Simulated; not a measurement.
How long does r²SCAN take for LiGeCPO7?

The system is a periodic cell of composition LiGeCPO7. A run at the r²SCAN level (22 atoms, 5×4×3 k mesh) needed 3.3 min, on 1 thread of an Arm Neoverse V1. Every run below took under five minutes.

Cell: 22 atoms, space group P2_1, edges of 5.066, 6.233 and 8.623 Å, angles of 90°, 94.5° and 90°, 12.34 Å³ per atom. Single points with forces, stress, populations and field gradients, computed with an electronic-structure code. Settings: a 5×4×3 k mesh; no spin polarisation. Hardware for each run: 1 thread of an Arm Neoverse V1.

Method  Basis        Gap (eV)  Pressure (GPa)  Largest force (eV/Å)  Wall time
PBE     PAW, 420 eV  3.81      −0.1            0.339                 1.7 min
r²SCAN  PAW, 500 eV  4.46      −5.8            1.004                 3.3 min

No ratio is drawn from the two times, since the runs differ in settings.

The r²SCAN run was launched with:
    dft run input.yaml --threads 1 --pin off --max-ram 2560MiB --backend cpu --events-out ev --progress --plain --runs-dir out

Times are wall-clock times, each measured once on a host shared with other jobs, which makes it rough. The program was a development build of December 2026, and later builds may differ in speed. Gaps are read on the k mesh, which can miss the band edges. The results hold for the settings shown, and need not be converged.
